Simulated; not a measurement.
# C4H3BrN2O: results and run times by method

C4H3BrN2O (SMILES O=Cc1ncc(Br)[nH]1) has 11 atoms, and is taken here as neutral and with spin multiplicity 1. A run at the CCSD(T)/def2-SVP level (145 basis functions) needed 73 s, on 2 threads of an Arm Neoverse V2. Every run below took under five minutes.

Neighbour distances include: C–Br 1.87 Å, C–O 1.23 Å, C–N 1.34 to 1.38 Å, C–C 1.40 to 1.46 Å. Single points, run with an electronic-structure code. Hardware for each run: 2 threads of an Arm Neoverse V2.
- MP2 (def2-TZVPP, 307 functions; 16 frozen orbitals): 17 s; energy −2911.02945 hartree, correlation energy −1.53213 hartree
- CCSD(T) (def2-SVP, 145 functions; 16 frozen orbitals): 73 s; energy −2910.11770 hartree, correlation energy −1.32238 hartree

No ratio is drawn from the two times, since the runs differ in settings.

Another geometry was used too. Neighbour distances include: C–Br 1.87 Å, C–O 1.21 Å, C–N 1.32 to 1.37 Å, C–C 1.38 to 1.45 Å. Single point, run with an electronic-structure code. Settings: def2-SVP (145 functions); no search from other starts. r²SCAN-D4 took 3.6 s on 2 threads of an Arm Neoverse V2. Result: energy −2912.35410 hartree, HOMO–LUMO gap 3.68 eV.

The CCSD(T)/def2-SVP run was launched with `dft run input.yaml --threads 2 --pin off --max-ram 5220MiB --events-out events.jsonl --progress --plain --runs-dir runs`.

Each time is the wall time of a single run on a host shared with other jobs, which makes it rough. The times of the program are those of a development build of December 2026. Unless noted, its times include a search for a lower state from other starts. Results belong to these settings; their convergence is not shown here.
